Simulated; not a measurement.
# Timings for C6H9PS: HF and r²SCAN

C6H9PS (SMILES CCC1=CC=C[PH]1=S) has 17 atoms, and is taken here as neutral and with spin multiplicity 1. A run at the r²SCAN-D4/def2-SVP level (165 basis functions) took 2.9 s, on 4 threads of an Arm Neoverse V1. Every run below took under ten seconds.

Neighbour distances include: P–S 1.93 Å, C–P 1.81 to 1.83 Å, C–C 1.34 to 1.53 Å, P–H 1.40 Å. Single points, computed with an electronic-structure code. Hardware for each run: 4 threads of an Arm Neoverse V1.

| Method | Basis | Energy (hartree) | Wall time | Notes |
| --- | --- | --- | --- | --- |
| r²SCAN-D4 | def2-SVP (165 functions) | −972.98677 | 2.9 s | no search from other starts |
| HF | STO-3G (57 functions) | −959.65191 | 0.35 s |  |

No cost ratio is given, since the runs differ in settings.

The r²SCAN-D4/def2-SVP run was launched with `dft run input.yaml --threads 4 --pin off --max-ram 7830MiB --events-out events.jsonl --progress --plain --runs-dir runs`.

Times are wall-clock times, each measured once on a shared host, where other jobs can slow it. The program was a development build of December 2026, and later builds may differ in speed. Unless noted, its times include a search for a lower state from other starts. Results belong to these settings; their convergence is not shown here.
